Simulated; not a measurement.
# GaH5S at 2 levels of theory: results, times and hardware

GaH5S has 7 atoms, and is taken here as neutral and with spin multiplicity 1. A geometry optimisation at the PBE0/def2-SVP level (75 basis functions) needed 28 s, on 2 threads of an AMD EPYC 7R43 (Zen 3).

Neighbour distances at the start: Ga–H 1.55 to 1.57 Å, S–H 1.35 to 1.36 Å. No bond of normal length joins GaH3 and H2S, which come within 1.93 Å. Geometry optimisation, run with an electronic-structure code. Settings: def2-SVP (75 functions). PBE0 took 28 s on 2 threads of an AMD EPYC 7R43 (Zen 3). Result: energy −2325.25342 hartree, dipole 3.53 D.

Neighbour distances at the start: Ga–H 1.57 Å, S–H 1.37 to 1.39 Å. No bond of normal length joins GaH3 and H2S, which come within 1.86 Å. Geometry optimisation, computed with an electronic-structure code. Settings: def2-SVP (75 functions). LDA took 19 s on 1 thread of an Arm Neoverse V1. Result: energy −2321.18921 hartree, dipole 3.88 D.

The PBE0 run was launched with `dft run input.yaml --threads 2 --pin off --max-ram 3072MiB --backend cpu --events-out ev --progress --plain --runs-dir out`.

Each time is the wall time of a single run on a host shared with other jobs, which makes it rough. The times of the program are those of a development build of December 2026. Unless noted, its times include a search for a lower state from other starts. Results belong to these settings; their convergence is not shown here.
